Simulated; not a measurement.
# GdO: results and run times by method

The system is a crystal of composition GdO. A run at the HSE06 level (2 atoms, 5×5×5 k mesh) took 44 s, on 2 threads of an AMD EPYC (Zen 3).

Cell: 2 atoms, space group Pm-3m, edges of 2.802 Å, angles of 90°, 11.00 Å³ per atom. Single points with forces and stress, run with an electronic-structure code. Settings: spin-polarised.

| Method | Basis | k mesh | Gap (eV) | Pressure (GPa) | Net moment (μB) | Wall time | Hardware | Notes |
| --- | --- | --- | --- | --- | --- | --- | --- | --- |
| PBE | all-electron LAPW | 9×9×9 | none | 47.9 | 6.97 | 15 s | 2 threads, Intel Xeon Platinum 8375C (Ice Lake) |  |
| r²SCAN | PAW, 500 eV | 9×9×9 | none | 49.2 | 7.47 | 6.7 s | 2 threads, Arm Neoverse V2 | also bands on a path and band characters |
| HSE06 | PAW, 420 eV | 5×5×5 | none | 45.3 | 7.09 | 44 s | 2 threads, AMD EPYC (Zen 3) |  |

No ratio to PBE is drawn for r²SCAN or HSE06, since the runs differ in hardware and settings.

The HSE06 run was launched with `dft run input.yaml --threads 2 --pin off --max-ram 5632MiB --backend cpu --events-out ev --progress --plain --runs-dir out`.

Each time is the wall time of a single run on a shared host, where other jobs can slow it. The program was a development build of December 2026, and later builds may differ in speed. With spin, its times can include a search for a lower state. Some runs may not have reached the lowest state. Results belong to these settings; their convergence is not shown here.
